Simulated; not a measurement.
GaAlPNH6O2 at 8 levels of theory: results, times and hardware

GaAlPNH6O2 has 12 atoms, and is taken here with a charge of +1 and with spin multiplicity 2. A run at the CCSD(T)/def2-TZVPP level (309 basis functions) took 26 s, on one NVIDIA H100 GPU and 2 threads of an AMD EPYC 7R13 (Zen 3).

Neighbour distances include: Ga–P 2.31 Å, Ga–O 1.78 to 1.79 Å, P–N 1.71 Å, Al–O 1.68 Å. Single points, computed with an electronic-structure code. Settings: unrestricted. Each run used one NVIDIA H100 GPU and 2 threads of an AMD EPYC 7R13 (Zen 3).

Method     Basis                       Energy (hartree)  Correlation energy (hartree)  Wall time  Notes
PBE-D4     def2-TZVPP (309 functions)  −2716.56373       –                             6.5 s
r²SCAN-D4  def2-TZVPP (309 functions)  −2717.20125       –                             10 s
B3LYP-D4   def2-TZVPP (309 functions)  −2717.47123       –                             9.0 s
PBE0-D4    def2-TZVPP (309 functions)  −2716.63979       –                             8.0 s
ωB97M-V    def2-TZVPP (309 functions)  −2717.13858       –                             10 s
B2PLYP     def2-TZVPP (309 functions)  −2716.61221       –                             8.0 s      22 frozen orbitals
MP2        def2-QZVPP (580 functions)  −2715.01046       −1.42944                      16 s       22 frozen orbitals
CCSD(T)    def2-TZVPP (309 functions)  −2714.70798       −1.19534                      26 s       22 frozen orbitals

No ratio to PBE-D4/def2-TZVPP is drawn for the higher levels, because of different settings or searches for a lower state.

The CCSD(T)/def2-TZVPP run was launched with:
    dft run in.yaml --threads 2 --pin off --events-out ev --progress --plain --max-ram 32768MiB --backend cuda --devices 0, --max-vram 18GiB

Times are wall-clock times, each measured once on a shared host, where other jobs can slow it. Other jobs may have used the GPU too. The program was a development build of December 2026, and later builds may differ in speed. Unless noted, its times include a search for a lower state from other starts. The results hold for the settings shown, and need not be converged.
